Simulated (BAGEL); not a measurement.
What HF and B3LYP cost for C3H4FSi

C3H4FSi (SMILES CC#C[SiH-]F) has 9 atoms, and is taken here with a charge of −1 and with spin multiplicity 1. A run at the B3LYP/cc-pVDZ level (94 basis functions) needed 10 s in BAGEL, on 1 thread of an Intel Xeon 6975P-C (Granite Rapids).

Neighbour distances include: Si–F 1.73 Å, Si–C 1.87 Å, C–C 1.21 to 1.46 Å, Si–H 1.52 Å. Single points, computed with BAGEL 1.2.2. Settings: cc-pVDZ (94 functions); density fitting with qzvpp-jkfit. Each one ran with 1 thread of an Intel Xeon 6975P-C (Granite Rapids).

Method  Energy (hartree)  HOMO–LUMO gap (eV)  Wall time
HF      −504.29379        10.09               1.8 s
B3LYP   −506.08212        4.40                10 s
PBE0    −505.69893        4.76                9.6 s

No ratio to HF is drawn for B3LYP or PBE0, because of a very short run. The highest filled level lies above zero in at least one run, where the extra charge is then held only by the finite basis.

The B3LYP run was launched with:
    BAGEL_NUM_THREADS=1 BAGEL job.json > job.out

Each time is the wall time of a single run on a shared host, where other jobs can slow it. Results belong to these settings; their convergence is not shown here.
